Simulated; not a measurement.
# Timings for BSiH2Cl: r²SCAN and PBE0

BSiH2Cl has 5 atoms, and is taken here as neutral and with spin multiplicity 3, which need not be its ground state. A run at the PBE0/def2-TZVPD level (144 basis functions) took 18 s, on 1 thread of an AMD EPYC (Zen 3). Every run below took under a minute.

Neighbour distances: Si–Cl 2.20 Å, B–Cl 2.16 Å, B–Si 1.97 Å, B–H 1.21 Å. Single point, computed with an electronic-structure code. Settings: def2-TZVPD (144 functions); unrestricted. PBE0 took 18 s on 1 thread of an AMD EPYC (Zen 3). Result: energy −775.37435 hartree.

Another geometry was used too. Neighbour distances: Si–Cl 2.36 Å, B–Cl 2.01 Å, B–Si 1.96 Å, B–H 1.18 Å. Single point, computed with an electronic-structure code. Settings: def2-SVP (60 functions); unrestricted; no search from other starts. r²SCAN-D4 took 4.8 s on 1 thread of an Arm Neoverse N1. Result: energy −775.32318 hartree.

The PBE0/def2-TZVPD run was launched with `dft run input.yaml --threads 1 --pin off --max-ram 2610MiB --events-out events.jsonl --progress --plain --runs-dir runs`.

Each time is the wall time of a single run on a host shared with other jobs, which makes it rough. The times of the program are those of a development build of December 2026. Unless noted, its times include a search for a lower state from other starts. Results belong to these settings; their convergence is not shown here.
